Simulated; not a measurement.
# Timings for CH6LiSi2: PBE, CCSD(T) and more

CH6LiSi2 has 10 atoms, and is taken here with a charge of +1 and with spin multiplicity 1. A run at the CCSD(T)/def2-TZVPP level (218 basis functions) needed 71 s, on 2 threads of an Arm Neoverse V1. Every run below took under five minutes.

Neighbour distances: Si–Si 2.18 Å, Li–Si 2.61 Å, Si–H 1.64 to 1.75 Å, C–H 1.09 Å. No bond of normal length joins LiSi2H2 and CH4, which come within 2.86 Å. Single points, computed with an electronic-structure code. Settings: def2-TZVPP (218 functions). Each run used 2 threads of an Arm Neoverse V1.

| Method | Energy (hartree) | Correlation energy (hartree) | HOMO–LUMO gap (eV) | Wall time | Notes |
| --- | --- | --- | --- | --- | --- |
| PBE-D4 | −627.59141 | – | – | 3.2 s |  |
| r²SCAN-D4 | −627.87979 | – | – | 6.5 s |  |
| B3LYP-D4 | −628.03151 | – | – | 4.3 s |  |
| PBE0-D4 | −627.65547 | – | 4.51 | 4.3 s |  |
| ωB97M-V | −627.88335 | – | – | 15 s |  |
| CCSD(T) | −626.96556 | −0.53331 | – | 71 s | 11 frozen orbitals |

On like hardware and at like settings, r²SCAN-D4 took about 2.0 times as long as PBE-D4, ωB97M-V about 4.7 times and CCSD(T) about 22 times.

The CCSD(T) run was launched with `dft run in.yaml --threads 2 --pin off --events-out ev --progress --plain --max-ram 4352MiB`.

Times are wall-clock times, each measured once on a shared host, where other jobs can slow it. The times of the program are those of a development build of December 2026. Unless noted, its times include a search for a lower state from other starts. Results belong to these settings; their convergence is not shown here.
